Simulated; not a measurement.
How long does r²SCAN take for CH5AlCaO?

CH5AlCaO has 9 atoms, and is taken here as neutral and with spin multiplicity 1. A run at the r²SCAN-D4/def2-SVP level (95 basis functions) needed 1.7 s, on 2 threads of an Arm Neoverse V2.

Neighbour distances include: Ca–Al 2.89 Å, Ca–O 1.97 Å, Ca–C 2.94 Å, Al–O 1.63 Å. Single points, run with an electronic-structure code. Each one ran with 2 threads of an Arm Neoverse V2.

Method     Basis                    Energy (hartree)  Wall time  Notes
r²SCAN-D4  def2-SVP (95 functions)  −1036.02241       1.7 s      no search from other starts
HF         STO-3G (37 functions)    −1023.05509       0.14 s

No ratio is drawn from the two times, since the runs differ in settings.

The r²SCAN-D4/def2-SVP run was launched with:
    dft run input.yaml --threads 2 --pin off --max-ram 4350MiB --events-out events.jsonl --progress --plain --runs-dir runs

Each time is the wall time of a single run on a host shared with other jobs, which makes it rough. The program was a development build of December 2026, and later builds may differ in speed. Unless noted, its times include a search for a lower state from other starts. Results belong to these settings; their convergence is not shown here.
